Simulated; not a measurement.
# The cost of calculations on NbHO2Cl2

NbHO2Cl2 (SMILES [O]=[Nb]([OH])([Cl])[Cl]) has 6 atoms, and is taken here as neutral and with spin multiplicity 3, which need not be its ground state. A run at the CCSD(T)/def2-SVP level (100 basis functions) needed 12 min, on 1 thread of an Arm Neoverse V2.

Neighbour distances: Nb–Cl 2.29 Å, Nb–O 1.68 to 1.87 Å, O–H 0.96 Å. Single points, computed with an electronic-structure code. Settings: def2-SVP (100 functions); unrestricted; core potential. Hardware for each run: 1 thread of an Arm Neoverse V2.

| Method | Energy (hartree) | Correlation energy (hartree) | Wall time | Notes |
| --- | --- | --- | --- | --- |
| PBE | −1127.60541 | – | 1.8 min |  |
| revPBE | −1127.94134 | – | 98 s |  |
| r²SCAN | −1128.00871 | – | 5.2 min |  |
| HF | −1125.35655 | – | 41 s |  |
| MP2 | −1126.22621 | −0.86966 | 86 s | 12 frozen orbitals |
| CCSD(T) | −1126.29168 | −0.93514 | 12 min | 12 frozen orbitals |

No ratio to PBE is drawn for r²SCAN, MP2 or CCSD(T), because of different settings or searches for a lower state. MP2 gives 93 % of the correlation energy of CCSD(T). The T1 diagnostic reaches 0.054, so coupled cluster is less dependable here than usual.

The CCSD(T) run was launched with `dft run job.yaml --threads 1 --pin off --max-ram 2610MiB --events-out events.jsonl --progress --plain --runs-dir runs`.

Times are wall-clock times, each measured once on a shared host, where other jobs can slow it. The program was a development build of December 2026, and later builds may differ in speed. Unless noted, its times include a search for a lower state from other starts. Results belong to these settings; their convergence is not shown here.
